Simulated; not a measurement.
# Rb2TeBr6 at 2 levels of theory: results, times and hardware

The system is a crystal of composition Rb2TeBr6. A relaxation of cell and atoms at the r²SCAN+rVV10 level (9 atoms, 6×6×4 k mesh) finished in 2.3 min, on 4 threads of an Arm Neoverse V1.

Starting cell: 9 atoms, space group P-31m, edges of 8.015, 8.015 and 6.573 Å, angles of 90°, 90° and 120°, 40.63 Å³ per atom. Relaxation of cell and atoms, run with an electronic-structure code. Further output: fields on a grid. Settings: plane waves to 500 eV with PAW; a 6×6×4 k mesh; no spin polarisation. r²SCAN+rVV10 took 2.3 min on 4 threads of an Arm Neoverse V1. Result: relaxed volume 40.23 Å³/atom, gap 2.79 eV.

Starting cell: 9 atoms, space group P-31m, edges of 7.335, 7.335 and 6.883 Å, angles of 90°, 90° and 120°, 35.64 Å³ per atom. Relaxation of cell and atoms, computed with an electronic-structure code. Further output: fields on a grid. Settings: plane waves to 420 eV with PAW; a 6×6×4 k mesh; no spin polarisation. PBEsol took 83 s on 4 threads of an Arm Neoverse V1. Result: relaxed volume 40.63 Å³/atom, gap 2.57 eV.

The r²SCAN+rVV10 run was launched with `dft run input.yaml --threads 4 --pin off --max-ram 4608MiB --backend cpu --events-out ev --progress --plain --runs-dir out`.

Each time is the wall time of a single run on a shared host, where other jobs can slow it. The program was a development build of December 2026, and later builds may differ in speed. Gaps are read on the k mesh, which can miss the band edges. The results hold for the settings shown, and need not be converged.
